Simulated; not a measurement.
# Timings for CH2S2: BHLYP and PBE0

CH2S2 has 5 atoms, and is taken here with a charge of −1 and with spin multiplicity 2. A run at the PBE0/def2-TZVPD level (147 basis functions) took 2.2 s, on 2 threads of an Arm Neoverse V1.

Neighbour distances: C–S 1.61 to 1.72 Å, S–H 1.35 Å, C–H 1.09 Å. Single point with forces, run with an electronic-structure code. Settings: pcseg-2 (126 functions); unrestricted. BHLYP took 3.0 s on 2 threads of an Arm Neoverse V1. Result: energy −835.69831 hartree.

Neighbour distances: C–S 1.61 to 1.72 Å, S–H 1.35 Å, C–H 1.09 Å. Single point, run with an electronic-structure code. Settings: def2-TZVPD (147 functions); unrestricted; no search from other starts. PBE0 took 2.2 s on 2 threads of an Arm Neoverse V1. Result: energy −835.40323 hartree.

The PBE0/def2-TZVPD run was launched with `dft run input.yaml --threads 2 --pin off --max-ram 4350MiB --events-out events.jsonl --progress --plain --runs-dir runs`.

Each time is the wall time of a single run on a shared host, where other jobs can slow it. The program was a development build of December 2026, and later builds may differ in speed. Unless noted, its times include a search for a lower state from other starts. The results hold for the settings shown, and need not be converged.
